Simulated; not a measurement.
How long does B3LYP take for ZrH2OBrCl2F?

ZrH2OBrCl2F has 8 atoms, and is taken here as neutral and with spin multiplicity 1. A geometry optimisation at the B3LYP-D4/def2-SVP level (137 basis functions) needed 33 s, on 4 threads of an Arm Neoverse V1. Every run below took under a minute.

Neighbour distances at the start include: Zr–Cl 2.35 Å, Zr–F 1.89 Å, Zr–O 2.01 Å, Br–H 1.50 Å. No bond of normal length joins ZrHOCl2F and HBr, which come within 2.21 Å. Geometry optimisation, run with an electronic-structure code. Settings: def2-SVP (137 functions); core potential. B3LYP-D4 took 33 s on 4 threads of an Arm Neoverse V1. Result: energy −3717.55037 hartree, dipole 3.42 D.

Neighbour distances at the start include: Zr–Cl 2.38 Å, Zr–F 1.96 Å, Zr–O 1.91 Å, Br–H 1.51 Å. No bond of normal length joins ZrHOCl2F and HBr, which come within 2.12 Å. Geometry optimisation, computed with an electronic-structure code. Settings: def2-SVP (137 functions); core potential. BLYP took 26 s on 4 threads of an Arm Neoverse V2. Result: energy −3717.43372 hartree, dipole 4.36 D.

The B3LYP-D4 run was launched with:
    dft run input.yaml --threads 4 --pin off --max-ram 5120MiB --backend cpu --events-out ev --progress --plain --runs-dir out

Times are wall-clock times, each measured once on a host shared with other jobs, which makes it rough. The program was a development build of December 2026, and later builds may differ in speed. Unless noted, its times include a search for a lower state from other starts. Results belong to these settings; their convergence is not shown here.
